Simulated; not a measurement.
# Timings for GaSiH3BrCl: HF and r²SCAN

GaSiH3BrCl (SMILES [Br][GaH-]1[SiH2][Cl+]1) has 7 atoms, and is taken here as neutral and with spin multiplicity 1. A run at the r²SCAN-D4/def2-SVP level (115 basis functions) needed 3.0 s, on 2 threads of an Intel Xeon Platinum 8375C (Ice Lake). Every run below took under ten seconds.

Neighbour distances include: Ga–Br 2.28 Å, Ga–Cl 2.31 Å, Ga–Si 2.40 Å, Si–Cl 2.36 Å. Single points, computed with an electronic-structure code. Each one ran with 2 threads of an Intel Xeon Platinum 8375C (Ice Lake).

| Method | Basis | Energy (hartree) | HOMO–LUMO gap (eV) | Wall time | Notes |
| --- | --- | --- | --- | --- | --- |
| r²SCAN-D4 | def2-SVP (115 functions) | −5249.72153 | 3.83 | 3.0 s | no search from other starts |
| HF | STO-3G (57 functions) | −5187.58337 | – | 0.58 s |  |

No cost ratio is given, since the runs differ in settings.

The r²SCAN-D4/def2-SVP run was launched with `dft run input.yaml --threads 2 --pin off --max-ram 4350MiB --events-out events.jsonl --progress --plain --runs-dir runs`.

Times are wall-clock times, each measured once on a shared host, where other jobs can slow it. The times of the program are those of a development build of December 2026. Unless noted, its times include a search for a lower state from other starts. The results hold for the settings shown, and need not be converged.
